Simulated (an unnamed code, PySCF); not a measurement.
# What CCSD(T) cost for CH3Cl2InO

CH3Cl2InO (SMILES C[O][In]([Cl])[Cl]) has 8 atoms, and is taken here as neutral and with spin multiplicity 1. A run at the CCSD(T)/def2-TZVPP level (238 basis functions) finished in 3.3 min in the unnamed code, on 4 threads of an Arm Neoverse V1.

Neighbour distances: In–Cl 2.29 to 2.31 Å, In–O 1.96 Å, C–O 1.41 Å, C–H 1.09 to 1.10 Å. Single points, run with the unnamed code. Settings: core potential. Hardware for each run: 4 threads of an Arm Neoverse V1.

| Method | Basis | Energy (hartree) | Correlation energy (hartree) | HOMO–LUMO gap (eV) | Dipole (D) | Wall time | Notes |
| --- | --- | --- | --- | --- | --- | --- | --- |
| BLYP-D4 | def2-TZVPP (238 functions) | −1225.78208 | – | 3.28 | – | 2.4 s |  |
| revPBE-D4 | def2-TZVPP (238 functions) | −1225.70992 | – | 3.38 | – | 2.3 s |  |
| B97M-V | def2-TZVPP (238 functions) | −1225.59360 | – | 3.86 | – | 11 s |  |
| r²SCAN-D4 | def2-TZVPP (238 functions) | −1225.80344 | – | 3.82 | 1.52 | 6.0 s | also forces |
| CAM-B3LYP-D4 | def2-TZVPP (238 functions) | −1225.81679 | – | 8.12 | – | 4.0 s |  |
| HSE06-D4 | def2-TZVPP (238 functions) | −1225.40202 | – | 4.93 | – | 4.0 s |  |
| PBE0-D4 | def2-TZVPP (238 functions) | −1225.42448 | – | 5.71 | – | 3.7 s |  |
| PBE-QIDH | def2-TZVPP (238 functions) | −1225.03413 | – | – | – | 6.0 s | 16 frozen orbitals |
| MP2 | def2-QZVPP (426 functions) | −1224.22751 | −1.32124 | – | – | 18 s | 16 frozen orbitals |
| RPA@PBE | def2-TZVPP (238 functions) | −1224.45167 | −1.65462 | – | – | 6.0 s | 16 frozen orbitals |
| CCSD(T) | def2-TZVPP (238 functions) | −1224.01328 | −1.13983 | – | – | 3.3 min | 16 frozen orbitals |

With matching settings and hardware, PBE-QIDH/def2-TZVPP took about 2.5 times as long as BLYP-D4/def2-TZVPP, RPA@PBE/def2-TZVPP about 2.5 times and CCSD(T)/def2-TZVPP about 85 times. No ratio to BLYP-D4/def2-TZVPP is drawn for r²SCAN-D4/def2-TZVPP or MP2/def2-QZVPP, since the runs differ in settings.

Neighbour distances: In–Cl 2.29 to 2.31 Å, In–O 1.96 Å, C–O 1.41 Å, C–H 1.09 to 1.10 Å. Single points, run with PySCF 2.14.0. Settings: density fitting; core potential. Hardware for each run: 2 threads of an Intel Xeon 6975P-C (Granite Rapids).

| Method | Basis | Energy (hartree) | Correlation energy (hartree) | HOMO–LUMO gap (eV) | Dipole (D) | Notes |
| --- | --- | --- | --- | --- | --- | --- |
| PBE-D4 | def2-TZVPP (238 functions) | −1225.34880 | – | 3.31 | 1.48 |  |
| r²SCAN-D4 | def2-TZVPP (238 functions) | −1225.80366 | – | 3.81 | 1.49 |  |
| PBE0-D4 | def2-TZVPP (238 functions) | −1225.42454 | – | 5.70 | 1.39 |  |
| PBE-QIDH | def2-TZVPP (238 functions) | −1225.03408 | – | – | – | 16 frozen orbitals |
| MP2 | def2-TZVPP (238 functions) | −1223.93495 | −1.06172 | – | – | 16 frozen orbitals |
| CCSD(T) | def2-TZVP (204 functions) | −1223.99944 | −1.12732 | – | – | 16 frozen orbitals |

The CCSD(T)/def2-TZVPP run was launched with `dft run in.yaml --threads 4 --pin off --events-out ev --progress --plain --max-ram 10444MiB`.

Each time is the wall time of a single run on a host shared with other jobs, which makes it rough. The times of the unnamed code are those of a development build of December 2026. Unless noted, its times include a search for a lower state from other starts. Results belong to these settings; their convergence is not shown here.
